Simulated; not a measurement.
# How long does HSE06 take for CrAl31P32?

The system is a supercell of composition CrAl31P32 with a charge of +1 per cell. A run at the HSE06 level (64 atoms, 1×1×1 shifted k mesh) finished in 5.4 min, on 7 threads of an Arm Neoverse V2.

Cell: 64 atoms, edges of 10.940 Å, angles of 90°, 20.46 Å³ per atom. Single points with forces and populations, run with an electronic-structure code. Settings: plane waves to 420 eV with PAW; spin-polarised. Each run used one NVIDIA H100 GPU and 2 threads of an AMD EPYC 7R13 (Zen 3).
- PBE (1×1×1 shifted mesh; symmetry off; also analysis of states): 18 s; gap 0.99 eV, largest force 0.178 eV/Å, net moment 2.00 μB
- PBEsol (2×2×2 shifted mesh): 38 s; gap 0.87 eV, largest force 0.100 eV/Å, net moment 2.00 μB

No ratio is drawn from the two times, since the runs differ in settings.

Cell: 64 atoms, edges of 10.940 Å, angles of 90°, 20.46 Å³ per atom. Its atoms' positions may differ from those above. Single point with forces, populations and analysis of states, computed with an electronic-structure code. Settings: plane waves to 420 eV with PAW; a 1×1×1 shifted k mesh; no spin polarisation; symmetry off. HSE06 took 5.4 min on 7 threads of an Arm Neoverse V2. Result: gap 1.72 eV, largest force 0.458 eV/Å.

The HSE06 run was launched with `dft run in.yaml --threads 7 --pin off --max-ram 13300MiB --runs-dir r --events-out ev --progress --plain`.

Times are wall-clock times, each measured once on a shared host, where other jobs can slow it. Other jobs may have used the GPU too. The program was a development build of December 2026, and later builds may differ in speed. With spin, its times can include a search for a lower state. Gaps lie between the cell's highest filled and lowest empty level on the k mesh. The results hold for the settings shown, and need not be converged.
